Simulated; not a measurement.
# How long does CCSD(T) take for C2H3BO?

C2H3BO has 7 atoms, and is taken here as neutral and with spin multiplicity 1. A run at the CCSD(T)/def2-TZVPP level (166 basis functions) needed 24 s, on 2 threads of an Intel Xeon Platinum 8259CL (Cascade Lake).

Neighbour distances: C–O 1.27 Å, B–O 1.36 Å, B–C 1.32 Å, C–H 1.07 to 1.09 Å. Single points, computed with an electronic-structure code. Settings: def2-TZVPP (166 functions). Hardware for each run: 2 threads of an Intel Xeon Platinum 8259CL (Cascade Lake).

| Method | Energy (hartree) | Correlation energy (hartree) | HOMO–LUMO gap (eV) | Wall time | Notes |
| --- | --- | --- | --- | --- | --- |
| PBE-D4 | −177.79190 | – | – | 2.3 s |  |
| r²SCAN-D4 | −177.90139 | – | – | 3.8 s |  |
| B3LYP-D4 | −178.01867 | – | – | 1.9 s |  |
| PBE0-D4 | −177.78415 | – | 2.51 | 1.9 s |  |
| ωB97M-V | −177.91786 | – | – | 4.8 s |  |
| CCSD(T) | −177.62972 | −0.72381 | – | 24 s | 4 frozen orbitals |

At the same numerical settings on the same kind of machine, r²SCAN-D4 took about 1.6 times as long as PBE-D4, ωB97M-V about 2.1 times and CCSD(T) about 10 times. The T1 diagnostic reaches 0.046, so coupled cluster is less dependable here than usual.

The CCSD(T) run was launched with `dft run in.yaml --threads 2 --pin off --events-out ev --progress --plain --max-ram 4352MiB`.

Times are wall-clock times, each measured once on a shared host, where other jobs can slow it. The times of the program are those of a development build of December 2026. Unless noted, its times include a search for a lower state from other starts. Results belong to these settings; their convergence is not shown here.
